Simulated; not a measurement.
# Na31AlF32 at 2 levels of theory: results, times and hardware

The system is a supercell of composition Na31AlF32 with a charge of +2 per cell. A run at the HSE06 level (64 atoms, 1×1×1 shifted k mesh) took 44 s, on one NVIDIA H100 GPU and 2 threads of an AMD EPYC 7R13 (Zen 3). Every run below took under a minute.

Cell: 64 atoms, edges of 9.260 Å, angles of 90°, 12.41 Å³ per atom. Single point with forces, populations and analysis of states, run with an electronic-structure code. Settings: plane waves to 420 eV with PAW; a 1×1×1 shifted k mesh; no spin polarisation; symmetry off. HSE06 took 44 s on one NVIDIA H100 GPU and 2 threads of an AMD EPYC 7R13 (Zen 3). Result: gap 8.76 eV, largest force 0.132 eV/Å.

Starting cell: 64 atoms, edges of 9.260 Å, angles of 90°, 12.41 Å³ per atom. Its atoms' positions may differ from those above. Relaxation of the atoms, computed with an electronic-structure code. Further output: populations. Settings: plane waves to 420 eV with PAW; a 1×1×1 shifted k mesh; no spin polarisation; symmetry off. PBEsol took 27 s on one NVIDIA H100 GPU and 2 threads of an AMD EPYC 7R13 (Zen 3). Result: gap 6.50 eV.

The HSE06 run was launched with `dft run in.yaml --threads 2 --pin off --max-ram 30400MiB --runs-dir r --events-out ev --progress --plain --backend cuda --devices 0, --max-vram 18GiB`.

Each time is the wall time of a single run on a shared host, where other jobs can slow it. Other jobs may have used the GPU too. The times of the program are those of a development build of December 2026. Gaps lie between the cell's highest filled and lowest empty level on the k mesh. The results hold for the settings shown, and need not be converged.
